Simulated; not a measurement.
# How long does CCSD(T) take for C5H5NS?

C5H5NS (SMILES [S-][n+]1ccccc1) has 12 atoms, and is taken here as neutral and with spin multiplicity 1. A run at the CCSD(T)/def2-SVP level (127 basis functions) took 24 s, on 2 threads of an Intel Xeon at 2.7 GHz.

Neighbour distances: N–S 1.70 Å, C–N 1.37 Å, C–C 1.38 to 1.40 Å, C–H 1.09 Å. Single points, computed with an electronic-structure code. Each one ran with 2 threads of an Intel Xeon at 2.7 GHz.

| Method | Basis | Energy (hartree) | Correlation energy (hartree) | Wall time | Notes |
| --- | --- | --- | --- | --- | --- |
| MP2 | def2-TZVPP (298 functions) | −645.44870 | −1.16001 | 18 s | 11 frozen orbitals |
| CCSD(T) | def2-SVP (127 functions) | −644.90268 | −1.02667 | 24 s | 11 frozen orbitals |

No cost ratio is given, since the runs differ in settings.

Another geometry was used too. Neighbour distances: N–S 1.65 Å, C–N 1.36 Å, C–C 1.37 to 1.39 Å, C–H 1.08 Å. Single point, computed with an electronic-structure code. Settings: def2-SVP (127 functions); no search from other starts. r²SCAN-D4 took 2.2 s on 2 threads of an Intel Xeon at 2.7 GHz. Result: energy −645.97596 hartree.

The CCSD(T)/def2-SVP run was launched with `dft run input.yaml --threads 2 --pin off --max-ram 4350MiB --events-out events.jsonl --progress --plain --runs-dir runs`.

Each time is the wall time of a single run on a shared host, where other jobs can slow it. The program was a development build of December 2026, and later builds may differ in speed. Unless noted, its times include a search for a lower state from other starts. Results belong to these settings; their convergence is not shown here.
